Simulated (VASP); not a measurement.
How long does r²SCAN take for AgSb3?

The system is a crystal of composition AgSb3. A run at the r²SCAN level (4 atoms, 7×7×7 k mesh) needed 1.9 min in VASP, with 1 MPI rank on an Intel Xeon. Every run below took under five minutes.

Starting cell: 4 atoms, space group Pm-3m, edges of 4.654 Å, angles of 90°, 25.20 Å³ per atom. Relaxation of cell and atoms, run with VASP 6.6.1. Settings: plane waves to 500 eV with PAW (Ag, Sb); a 10×10×10 k mesh; no spin polarisation. PBE+U (U = 2 eV on Ag) took 1.8 min with 1 MPI rank on an AMD EPYC (Zen 5). Result: relaxed volume 25.70 Å³/atom, no gap.

Another cell: 4 atoms, space group Pm-3m, edges of 4.841 Å, angles of 90°, 28.36 Å³ per atom. Single point, computed with VASP 6.6.1. Settings: plane waves to 550 eV with PAW (Ag, Sb); a 7×7×7 k mesh; no spin polarisation. r²SCAN took 1.9 min with 1 MPI rank on an Intel Xeon. Result: no gap, pressure −5.4 GPa.

The time of r²SCAN includes a first step with PBE, which took 29 s.

Each step of the r²SCAN run was launched with:
    mpirun -np 1 vasp_std > vasp.out

Each time is the wall time of a single run on a host shared with other jobs, which makes it rough. Results belong to these settings; their convergence is not shown here.
